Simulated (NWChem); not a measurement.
# CH2S3Si: results and run times by method

CH2S3Si has 7 atoms, and is taken here as neutral and with spin multiplicity 1. A run at the M06-2X-D3(0)/6-31+G* level (110 basis functions) needed 27 s in NWChem, on 1 thread of an Intel Xeon 6975P-C (Granite Rapids).

Neighbour distances: Si–S 2.12 Å, C–S 1.55 Å, S–H 1.35 Å, Si–H 1.52 Å. No bond of normal length joins CS2 and SiH2S, which come within 3.34 Å. Single point, computed with NWChem 7.3.0. Settings: 6-31+G* (110 functions). M06-2X-D3(0) took 27 s on 1 thread of an Intel Xeon 6975P-C (Granite Rapids). Result: energy −1523.16517 hartree, dipole 0.87 D.

Another geometry was used too. Neighbour distances: Si–S 2.12 Å, C–S 1.55 Å, S–H 1.35 Å, Si–H 1.52 Å. No bond of normal length joins SiH2S and CS2, which come within 4.30 Å. Single point, run with NWChem 7.3.0. Settings: def2-SVP. TPSS-D3(BJ) took 20 s on 1 thread of an Intel Xeon Platinum 8488C (Sapphire Rapids). Result: energy −1522.97708 hartree.

The M06-2X-D3(0)/6-31+G* run was launched with `nwchem m1.nw > m1.out`.

Each time is the wall time of a single run on a shared host, where other jobs can slow it. Results belong to these settings; their convergence is not shown here.
